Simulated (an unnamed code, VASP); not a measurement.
# Timings for CdPbCl4: PBEsol and r²SCAN

The system is a crystal of composition CdPbCl4. A relaxation of cell and atoms at the r²SCAN+rVV10 level (6 atoms, 4×4×6 k mesh) took 40 min in VASP, with 1 MPI rank on an Intel Xeon.

Starting cell: 6 atoms, space group Cmmm, edges of 6.474, 6.474 and 4.084 Å, angles of 90°, 90° and 90.3°, 28.53 Å³ per atom. Relaxation of cell and atoms, computed with VASP 6.6.1. Settings: plane waves to 550 eV with PAW (Cd, Cl, Pb_d); a 4×4×6 k mesh; no spin polarisation. r²SCAN+rVV10 took 40 min with 1 MPI rank on an Intel Xeon. Result: relaxed volume 28.85 Å³/atom, gap 3.12 eV.

The time of r²SCAN+rVV10 includes a first relaxation with PBE, which took 12 min.

Starting cell: 6 atoms, space group P1, edges of 6.541, 6.444 and 4.061 Å, angles of 88.2°, 89.1° and 90.1°, 28.51 Å³ per atom. Relaxation of cell and atoms, computed with the unnamed code. Further output: fields on a grid. Settings: plane waves to 420 eV with PAW; a 4×4×4 k mesh; no spin polarisation; PBEsol. Result: relaxed volume 27.76 Å³/atom, gap 2.66 eV.

Each step of the r²SCAN+rVV10 run was launched with `mpirun -np 1 vasp_std > vasp.out`.

Each time is the wall time of a single run on a host shared with other jobs, which makes it rough. Gaps are read on the k mesh, which can miss the band edges. Results belong to these settings; their convergence is not shown here.
